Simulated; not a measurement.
# The cost of calculations on C4H10N2Si

C4H10N2Si (SMILES N[SiH2]N1C=CCC1) has 17 atoms, and is taken here as neutral and with spin multiplicity 1. A run at the CCSD(T)/def2-SVP level (152 basis functions) finished in 40 s, on 4 threads of an Arm Neoverse V1. Every run below took under a minute.

Neighbour distances include: Si–N 1.72 to 1.74 Å, C–N 1.39 to 1.47 Å, C–C 1.34 to 1.54 Å, Si–H 1.50 Å. Single points, computed with an electronic-structure code. Hardware for each run: 4 threads of an Arm Neoverse V1.

| Method | Basis | Energy (hartree) | Correlation energy (hartree) | Wall time | Notes |
| --- | --- | --- | --- | --- | --- |
| MP2 | def2-TZVPP (368 functions) | −556.46983 | −1.20071 | 12 s | 11 frozen orbitals |
| CCSD(T) | def2-SVP (152 functions) | −555.94037 | −1.07841 | 40 s | 11 frozen orbitals |

No ratio is drawn from the two times, since the runs differ in settings.

Another geometry was used too. Neighbour distances include: Si–N 1.72 to 1.73 Å, C–N 1.38 to 1.46 Å, C–C 1.33 to 1.54 Å, Si–H 1.47 Å. Single point, run with an electronic-structure code. Settings: def2-SVP (152 functions); no search from other starts. r²SCAN-D4 took 2.4 s on 4 threads of an Arm Neoverse V1. Result: energy −556.98551 hartree.

The CCSD(T)/def2-SVP run was launched with `dft run input.yaml --threads 4 --pin off --max-ram 7830MiB --events-out events.jsonl --progress --plain --runs-dir runs`.

Each time is the wall time of a single run on a host shared with other jobs, which makes it rough. The program was a development build of December 2026, and later builds may differ in speed. Unless noted, its times include a search for a lower state from other starts. Results belong to these settings; their convergence is not shown here.
